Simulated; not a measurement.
# How long does CCSD(T) take for C4H11Ga?

C4H11Ga has 16 atoms, and is taken here as neutral and with spin multiplicity 1. A run at the CCSD(T)/def2-SVP level (143 basis functions) needed 20 s, on 4 threads of an Intel Xeon Platinum 8259CL (Cascade Lake), building on an earlier run.

Neighbour distances: Ga–C 1.98 to 1.99 Å, C–C 1.53 Å, C–H 1.10 Å. Single points, computed with an electronic-structure code. Settings: no search from other starts. Each run used 4 threads of an Intel Xeon Platinum 8259CL (Cascade Lake).

| Method | Basis | Energy (hartree) | Correlation energy (hartree) | HOMO–LUMO gap (eV) | Dipole (D) | Wall time | Notes |
| --- | --- | --- | --- | --- | --- | --- | --- |
| PBE-D4 | def2-TZVP (238 functions) | −2083.44107 | – | 4.40 | 0.12 | 3.9 s | started from an earlier run; also forces |
| revPBE-D4 | def2-TZVP (238 functions) | −2083.80070 | – | 4.48 | – | 2.6 s | started from an earlier run |
| r²SCAN-D4 | def2-TZVP (238 functions) | −2083.84658 | – | 4.89 | – | 4.7 s | started from an earlier run |
| HF | STO-3G (49 functions) | −2056.92250 | – | 12.07 | – | 0.45 s |  |
| HSE06-D4 | def2-TZVP (238 functions) | −2083.50165 | – | 5.64 | – | 5.5 s | started from an earlier run |
| PBE0-D4 | def2-TZVP (238 functions) | −2083.51344 | – | 6.41 | – | 5.5 s | started from an earlier run |
| r²SCAN0-D4 | def2-TZVP (238 functions) | −2083.80978 | – | 6.71 | – | 6.5 s | started from an earlier run |
| MP2 | def2-TZVP (238 functions) | −2082.09884 | −0.92273 | – | – | 4.6 s | 13 frozen orbitals; started from an earlier run |
| CCSD(T) | def2-SVP (143 functions) | −2081.64406 | −0.88505 | – | – | 20 s | 13 frozen orbitals; started from an earlier run |

No ratio to PBE-D4/def2-TZVP is drawn for the higher levels, since the runs differ in settings.

The CCSD(T)/def2-SVP run was launched with `dft run in.yaml --threads 4 --pin off --events-out ev --progress --plain --max-ram 4787MiB`.

Times are wall-clock times, each measured once on a shared host, where other jobs can slow it. The program was a development build of December 2026, and later builds may differ in speed. The results hold for the settings shown, and need not be converged.
